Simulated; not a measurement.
# C2H9AlN at 11 levels of theory: results, times and hardware

C2H9AlN has 13 atoms, and is taken here as neutral and with spin multiplicity 2. A run at the CCSD(T)/def2-SVP level (105 basis functions) took 8.4 s, on 8 threads of an Arm Neoverse V2. Every run below took under ten seconds.

Neighbour distances: Al–N 1.98 Å, C–N 1.43 Å, Al–H 1.61 to 1.63 Å, C–H 1.10 to 1.11 Å. Single points, computed with an electronic-structure code. Settings: def2-SVP (105 functions); unrestricted. Each one ran with 8 threads of an Arm Neoverse V2.

| Method | Energy (hartree) | Correlation energy (hartree) | Wall time | Notes |
| --- | --- | --- | --- | --- |
| BLYP | −378.49348 | – | 1.1 s |  |
| SVWN5 | −376.27655 | – | 0.66 s |  |
| r²SCAN | −378.46514 | – | 2.1 s |  |
| HF | −377.12993 | – | 0.46 s |  |
| B3LYP | −378.60590 | – | 1.1 s |  |
| PBE0-D4 | −378.30030 | – | 1.1 s |  |
| ωB97M-V | −378.46098 | – | 4.2 s |  |
| B2PLYP | −378.28748 | – | 1.2 s | 8 frozen orbitals |
| MP2 | −377.63955 | −0.50962 | 0.62 s | 8 frozen orbitals |
| RPA@PBE | −378.01687 | −0.94584 | 1.6 s | 8 frozen orbitals |
| CCSD(T) | −377.72418 | −0.59425 | 8.4 s | 8 frozen orbitals |

No ratio to BLYP is drawn for the higher levels, because of different settings or searches for a lower state. MP2 gives 86 % of the correlation energy of CCSD(T).

The CCSD(T) run was launched with `dft run molecule.yaml --threads 8 --pin off --max-ram 17400MiB --events-out events.jsonl --progress --plain --runs-dir runs`.

Times are wall-clock times, each measured once on a shared host, where other jobs can slow it. The times of the program are those of a development build of December 2026. Unless noted, its times include a search for a lower state from other starts. Results belong to these settings; their convergence is not shown here.
